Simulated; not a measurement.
# How long does CCSDTQ take for GaAsH2?

GaAsH2 has 4 atoms, and is taken here as neutral and with spin multiplicity 3, which need not be its ground state. A run at the CCSDTQ/cc-pVDZ level (64 basis functions) took 41 s, on one NVIDIA H100 GPU and 2 threads of an AMD EPYC 7R13 (Zen 3).

Neighbour distances: Ga–As 2.42 Å, Ga–H 1.57 Å. Single points, run with an electronic-structure code.

| Method | Basis | Energy (hartree) | Correlation energy (hartree) | Dipole (D) | Wall time | Hardware | Notes |
| --- | --- | --- | --- | --- | --- | --- | --- |
| LDA | cc-pVTZ (114 functions) | −4155.61190 | – | – | 7.0 s | 1 × NVIDIA H100 + 2 threads, AMD EPYC 7R13 (Zen 3) | unrestricted |
| PBE | cc-pVTZ (114 functions) | −4161.32509 | – | – | 5.5 s | 1 × NVIDIA H100 + 2 threads, AMD EPYC 7R13 (Zen 3) | unrestricted |
| r²SCAN | cc-pVTZ (114 functions) | −4161.93968 | – | 0.33 | 8.0 s | 1 × NVIDIA H100 + 2 threads, AMD EPYC 7R13 (Zen 3) | unrestricted; also forces |
| HF | cc-pVTZ (114 functions) | −4158.68505 | – | – | 8.5 s | 1 thread, AMD EPYC 7R13 (Zen 3) | unrestricted |
| B3LYP | cc-pVTZ (114 functions) | −4162.05658 | – | – | 9.0 s | 1 × NVIDIA H100 + 2 threads, AMD EPYC 7R13 (Zen 3) | unrestricted |
| PBE0 | cc-pVTZ (114 functions) | −4161.43529 | – | 0.32 | 7.0 s | 1 × NVIDIA H100 + 2 threads, AMD EPYC 7R13 (Zen 3) | unrestricted; also forces |
| ωB97M-V | cc-pVTZ (114 functions) | −4161.72661 | – | 0.33 | 13 s | 1 × NVIDIA H100 + 2 threads, AMD EPYC 7R13 (Zen 3) | unrestricted; also forces |
| B2PLYP | cc-pVTZ (114 functions) | −4161.13124 | – | – | 7.5 s | 1 × NVIDIA H100 + 2 threads, AMD EPYC 7R13 (Zen 3) | 28 frozen orbitals; unrestricted |
| RPA@PBE | cc-pVTZ (114 functions) | −4158.99086 | −0.35174 | – | 8.0 s | 1 × NVIDIA H100 + 2 threads, AMD EPYC 7R13 (Zen 3) | 28 frozen orbitals; unrestricted |
| CCSD(T) | cc-pVTZ (114 functions) | −4158.88860 | −0.20355 | – | 9.5 s | 1 × NVIDIA H100 + 2 threads, AMD EPYC 7R13 (Zen 3) | 28 frozen orbitals; unrestricted; also forces |
| CCSDT(Q) | cc-pVTZ (114 functions) | −4158.89005 | −0.20499 | – | 27 s | 1 × NVIDIA H100 + 2 threads, AMD EPYC 7R13 (Zen 3) | 28 frozen orbitals; unrestricted |
| CCSDTQ | cc-pVDZ (64 functions) | −4158.70746 | −0.17147 | – | 41 s | 1 × NVIDIA H100 + 2 threads, AMD EPYC 7R13 (Zen 3) | 28 frozen orbitals; restricted open-shell |

No ratio to PBE/cc-pVTZ is drawn for the higher levels, because of different settings or searches for a lower state. CCSDT(Q)/cc-pVTZ lies 1.45 millihartree below CCSD(T)/cc-pVTZ. A busy host probably lengthened the run of CCSDTQ/cc-pVDZ.

The CCSDTQ/cc-pVDZ run was launched with `dft run in.yaml --threads 2 --pin off --events-out ev --progress --plain --max-ram 24576MiB --backend cuda --devices 0, --max-vram 18GiB`.

Each time is the wall time of a single run on a host shared with other jobs, which makes it rough. Other jobs may have used the GPU too. The times of the program are those of a development build of December 2026. Unless noted, its times include a search for a lower state from other starts. The results hold for the settings shown, and need not be converged.
